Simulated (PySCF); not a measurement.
# Timings for C6H4O5: PBE, B3LYP and more

C6H4O5 (SMILES O=C(O)c1cc(=O)c(O)co1) has 15 atoms, and is taken here as neutral and with spin multiplicity 1. An NMR calculation at the B3LYP/pcSseg-1 level (207 basis functions) took 67 s in PySCF, on 1 thread of an Intel Xeon at 2.3 GHz.

Neighbour distances: C–O 1.20 to 1.34 Å, C–C 1.35 to 1.50 Å, O–H 0.97 to 0.98 Å, C–H 1.08 Å. NMR calculations, run with PySCF 2.14.0 (with in-house routines). Settings: pcSseg-1 (207 functions); density fitting. Each one ran with 1 thread of an Intel Xeon at 2.3 GHz.

| Method | Mean C shielding (ppm) | Mean H shielding (ppm) | HOMO–LUMO gap (eV) | Wall time |
| --- | --- | --- | --- | --- |
| PBE | 32.2 | 24.44 | 2.89 | 2.5 min |
| B3LYP | 27.5 | 24.59 | 4.35 | 67 s |
| PBE0 | 33.5 | 24.41 | 4.74 | 76 s |

No ratio to PBE is drawn for B3LYP or PBE0, because of possibly different loads on the hosts. A busy host probably lengthened the runs of PBE, B3LYP and PBE0.

Times are wall-clock times, each measured once on a shared host, where other jobs can slow it. Results belong to these settings; their convergence is not shown here.
